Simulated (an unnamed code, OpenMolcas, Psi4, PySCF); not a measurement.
# C2H2F2: results and run times by method

C2H2F2 (SMILES FC=CF) has 6 atoms, and is taken here as neutral and with spin multiplicity 1. A run at the CCSD(T)/def2-TZVPP level (152 basis functions) finished in 8.0 s in the unnamed code, on 4 threads of an Intel Xeon Platinum 8488C (Sapphire Rapids).

Neighbour distances: C–F 1.33 Å, C–C 1.32 Å, C–H 1.08 Å. Single points, run with the unnamed code. Each run used 4 threads of an Intel Xeon Platinum 8488C (Sapphire Rapids).

| Method | Basis | Energy (hartree) | Correlation energy (hartree) | HOMO–LUMO gap (eV) | Wall time | Notes |
| --- | --- | --- | --- | --- | --- | --- |
| BLYP-D4 | def2-TZVPP (152 functions) | −277.13756 | – | 5.41 | 0.50 s |  |
| revPBE-D4 | def2-TZVPP (152 functions) | −277.09480 | – | 5.46 | 0.45 s |  |
| B97M-V | def2-TZVPP (152 functions) | −277.09979 | – | 6.05 | 1.4 s |  |
| r²SCAN-D4 | def2-TZVPP (152 functions) | −277.04311 | – | 5.93 | 0.95 s | also forces |
| BHLYP-D4 | def2-TZVPP (152 functions) | −277.05285 | – | 10.14 | 0.65 s |  |
| HSE06-D4 | def2-TZVPP (152 functions) | −276.87755 | – | 7.03 | 0.70 s |  |
| PBE0-D4 | def2-TZVPP (152 functions) | −276.88988 | – | 7.83 | 0.65 s |  |
| B2PLYP | def2-TZVPP (152 functions) | −276.99770 | – | – | 0.95 s | 4 frozen orbitals |
| MP2 | def2-QZVPP (288 functions) | −276.73786 | −0.87831 | – | 4.3 s | 4 frozen orbitals |
| RPA@PBE | def2-TZVPP (152 functions) | −277.04840 | −1.24853 | – | 1.1 s | 4 frozen orbitals |
| CCSD(T) | def2-TZVPP (152 functions) | −276.70212 | −0.85474 | – | 8.0 s | 4 frozen orbitals |

At the same numerical settings on the same kind of machine, RPA@PBE/def2-TZVPP took about 0.79 times as long as B97M-V/def2-TZVPP, and CCSD(T)/def2-TZVPP about 5.7 times. A ratio under one can come from fewer iterations or a quieter host. No ratio to B97M-V/def2-TZVPP is drawn for the other higher levels, because of different settings or a very short run.

Another geometry was used too. Neighbour distances: C–F 1.33 Å, C–C 1.33 Å, C–H 1.09 Å. NMR calculations, run with PySCF 2.14.0 (with in-house routines). Settings: pcSseg-2 (172 functions); density fitting. Hardware for each run: 1 thread of an Arm Neoverse V1.

| Method | Mean C shielding (ppm) | Mean H shielding (ppm) | HOMO–LUMO gap (eV) |
| --- | --- | --- | --- |
| PBE | 32.1 | 24.81 | 5.55 |
| B3LYP | 30.9 | 25.06 | 7.40 |

Neighbour distances: C–F 1.33 Å, C–C 1.32 Å, C–H 1.08 Å. Single points, computed with OpenMolcas 26.06.

| Method | Basis | Energy (hartree) | Correlation energy (hartree) | HOMO–LUMO gap (eV) | Dipole (D) | Hardware | Notes |
| --- | --- | --- | --- | --- | --- | --- | --- |
| PBE | 6-311+G** (100 functions) | −276.85347 | – | 5.61 | 2.28 | 1 thread, Arm Neoverse V2 | also forces |
| r²SCAN | 6-31G** (66 functions) | −276.90937 | – | 6.17 | 2.03 | 1 thread, Arm Neoverse V2 | also forces |
| HF | def2-SVP (66 functions) | −275.50571 | – | 15.30 | 2.86 | 1 thread, Arm Neoverse V2 | also forces |
| PBE0 | def2-SVP (66 functions) | −276.55506 | – | 8.08 | 2.26 | 1 thread, Arm Neoverse V2 | also forces |
| CISD | ANO-L-VDZP (66 functions) | −276.39967 | −0.57767 | – | – | 1 thread, Intel Xeon Platinum 8488C (Sapphire Rapids) | 4 frozen orbitals |

Another geometry was used too. Neighbour distances: C–F 1.33 to 1.34 Å, C–C 1.32 Å, C–H 1.08 Å. Single points, computed with Psi4 1.11.

| Method | Basis | Energy (hartree) | Correlation energy (hartree) | HOMO–LUMO gap (eV) | Dipole (D) | Hardware | Notes |
| --- | --- | --- | --- | --- | --- | --- | --- |
| SCAN | jun-cc-pVTZ (184 functions) | −277.07825 | – | 6.11 | 2.19 | 1 thread, AMD EPYC 7571 | density fitting |
| M05-D3(0) | aug-pcseg-2 (230 functions) | −277.05827 | – | 7.58 | 2.27 | 1 thread, Intel Xeon Platinum 8488C (Sapphire Rapids) | density fitting; also forces |
| MP2 | aug-cc-pV(D+d)Z (110 functions) | −276.44530 | −0.68299 | – | – | 1 thread, AMD EPYC 7R43 (Zen 3) | no frozen orbitals; density fitting; density fitting for correlation |
| CCSD | def2-SVP (66 functions) | −276.15478 | −0.64909 | – | – | 1 thread, AMD EPYC 7R43 (Zen 3) | 4 frozen orbitals |

No ratio to SCAN/jun-cc-pVTZ is drawn for M05-D3(0)/aug-pcseg-2, MP2/aug-cc-pV(D+d)Z or CCSD/def2-SVP, since the runs differ in hardware and settings.

The CCSD(T)/def2-TZVPP run was launched with `dft run in.yaml --threads 4 --pin off --events-out ev --progress --plain --max-ram 10444MiB`.

Times are wall-clock times, each measured once on a shared host, where other jobs can slow it. The times of the unnamed code are those of a development build of December 2026. Unless noted, its times include a search for a lower state from other starts. The results hold for the settings shown, and need not be converged.
